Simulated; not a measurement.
# Si3NH7: results and run times by method

Si3NH7 has 11 atoms, and is taken here as neutral and with spin multiplicity 1. A run at the CCSD(T)/def2-TZVPP level (255 basis functions) needed 64 s, on 4 threads of an Arm Neoverse V2. Every run below took under five minutes.

Neighbour distances: Si–Si 2.33 to 2.49 Å, Si–N 1.70 to 1.83 Å, Si–H 1.48 to 1.77 Å, N–H 1.01 Å. Single points, run with an electronic-structure code. Hardware for each run: 4 threads of an Arm Neoverse V2.

| Method | Basis | Energy (hartree) | Correlation energy (hartree) | HOMO–LUMO gap (eV) | Dipole (D) | Wall time | Notes |
| --- | --- | --- | --- | --- | --- | --- | --- |
| BLYP-D4 | def2-TZVPP (255 functions) | −927.44388 | – | 2.83 | – | 1.8 s |  |
| revPBE-D4 | def2-TZVPP (255 functions) | −927.28927 | – | 2.82 | – | 1.8 s |  |
| B97M-V | def2-TZVPP (255 functions) | −927.23109 | – | 3.15 | – | 8.5 s |  |
| r²SCAN-D4 | def2-TZVPP (255 functions) | −927.34649 | – | 3.11 | 1.96 | 4.1 s | also forces |
| CAM-B3LYP-D4 | def2-TZVPP (255 functions) | −927.45204 | – | 6.82 | – | 3.0 s |  |
| HSE06-D4 | def2-TZVPP (255 functions) | −927.00913 | – | 3.80 | – | 2.8 s |  |
| PBE0-D4 | def2-TZVPP (255 functions) | −927.03258 | – | 4.56 | – | 2.4 s |  |
| PBE-QIDH | def2-TZVPP (255 functions) | −926.75553 | – | – | – | 4.4 s | 16 frozen orbitals |
| MP2 | def2-QZVPP (477 functions) | −925.98826 | −0.62341 | – | – | 16 s | 16 frozen orbitals |
| RPA@PBE | def2-TZVPP (255 functions) | −926.33804 | −1.06847 | – | – | 4.1 s | 16 frozen orbitals |
| CCSD(T) | def2-TZVPP (255 functions) | −926.00355 | −0.66844 | – | – | 64 s | 16 frozen orbitals |

With matching settings and hardware, PBE-QIDH/def2-TZVPP took about 2.4 times as long as BLYP-D4/def2-TZVPP, RPA@PBE/def2-TZVPP about 2.3 times and CCSD(T)/def2-TZVPP about 36 times. No ratio to BLYP-D4/def2-TZVPP is drawn for r²SCAN-D4/def2-TZVPP or MP2/def2-QZVPP, since the runs differ in settings.

The CCSD(T)/def2-TZVPP run was launched with `dft run in.yaml --threads 4 --pin off --events-out ev --progress --plain --max-ram 10444MiB`.

Times are wall-clock times, each measured once on a shared host, where other jobs can slow it. The times of the program are those of a development build of December 2026. Unless noted, its times include a search for a lower state from other starts. Results belong to these settings; their convergence is not shown here.
